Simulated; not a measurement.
# Timings for BH4Cl: PBE, CCSD(T) and more

BH4Cl has 6 atoms, and is taken here as neutral and with spin multiplicity 1. A run at the CCSD(T)/def2-TZVPD level (119 basis functions) finished in 7.2 s, on 1 thread of an Intel Xeon at 2.7 GHz. Every run below took under ten seconds.

Neighbour distances: B–Cl 1.67 Å, B–H 1.17 Å. No bond of normal length joins BH2Cl, H and H, which come within 0.78 Å. Single points, run with an electronic-structure code. Settings: def2-TZVPD (119 functions). Hardware for each run: 1 thread of an Intel Xeon at 2.7 GHz.

| Method | Energy (hartree) | Correlation energy (hartree) | Wall time | Notes |
| --- | --- | --- | --- | --- |
| PBE-D3(BJ) | −487.21407 | – | 1.3 s |  |
| r²SCAN-D3(BJ) | −487.40393 | – | 2.7 s |  |
| B3LYP | −487.48754 | – | 2.9 s |  |
| ωB97M-V | −487.40241 | – | 5.7 s |  |
| MP2 | −486.83636 | −0.31757 | 1.6 s | 6 frozen orbitals |
| RPA@PBE | −487.07555 | −0.57844 | 3.3 s | 6 frozen orbitals |
| CCSD(T) | −486.88874 | −0.36996 | 7.2 s | 6 frozen orbitals |

On like hardware and at like settings, r²SCAN-D3(BJ) took about 2.0 times as long as PBE-D3(BJ), B3LYP about 2.2 times and RPA@PBE about 2.5 times. No ratio to PBE-D3(BJ) is drawn for ωB97M-V, MP2 or CCSD(T), since the runs differ in settings. MP2 gives 86 % of the correlation energy of CCSD(T).

The CCSD(T) run was launched with `dft run in.yaml --threads 1 --pin off --max-ram 2610MiB --events-out events.jsonl --progress --plain --runs-dir runs`.

Times are wall-clock times, each measured once on a host shared with other jobs, which makes it rough. The times of the program are those of a development build of December 2026. Unless noted, its times include a search for a lower state from other starts. The results hold for the settings shown, and need not be converged.
